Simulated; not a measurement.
# Timings for CH3FTe: PBE, CCSD(T) and more

CH3FTe has 6 atoms, and is taken here as neutral and with spin multiplicity 1. A run at the CCSD(T)/def2-TZVPP level (154 basis functions) finished in 50 s, on 2 threads of an Arm Neoverse V2. Every run below took under a minute.

Neighbour distances: C–Te 1.94 Å, F–H 0.94 Å, C–H 1.08 to 1.09 Å. No bond of normal length joins HF and CH2Te, which come within 2.51 Å. Single points, run with an electronic-structure code. Settings: def2-TZVPP (154 functions); core potential. Each run used 2 threads of an Arm Neoverse V2.

| Method | Energy (hartree) | Correlation energy (hartree) | HOMO–LUMO gap (eV) | Wall time | Notes |
| --- | --- | --- | --- | --- | --- |
| PBE-D4 | −407.64446 | – | – | 1.6 s |  |
| r²SCAN-D4 | −407.83168 | – | – | 2.8 s |  |
| B3LYP-D4 | −407.89674 | – | – | 1.9 s |  |
| PBE0-D4 | −407.66105 | – | 3.31 | 1.9 s |  |
| ωB97M-V | −407.71279 | – | – | 6.0 s |  |
| CCSD(T) | −406.98620 | −0.92418 | – | 50 s | 6 frozen orbitals |

With matching settings and hardware, r²SCAN-D4 took about 1.7 times as long as PBE-D4, ωB97M-V about 3.6 times and CCSD(T) about 30 times.

The CCSD(T) run was launched with `dft run in.yaml --threads 2 --pin off --events-out ev --progress --plain --max-ram 4352MiB`.

Each time is the wall time of a single run on a host shared with other jobs, which makes it rough. The program was a development build of December 2026, and later builds may differ in speed. Unless noted, its times include a search for a lower state from other starts. The results hold for the settings shown, and need not be converged.
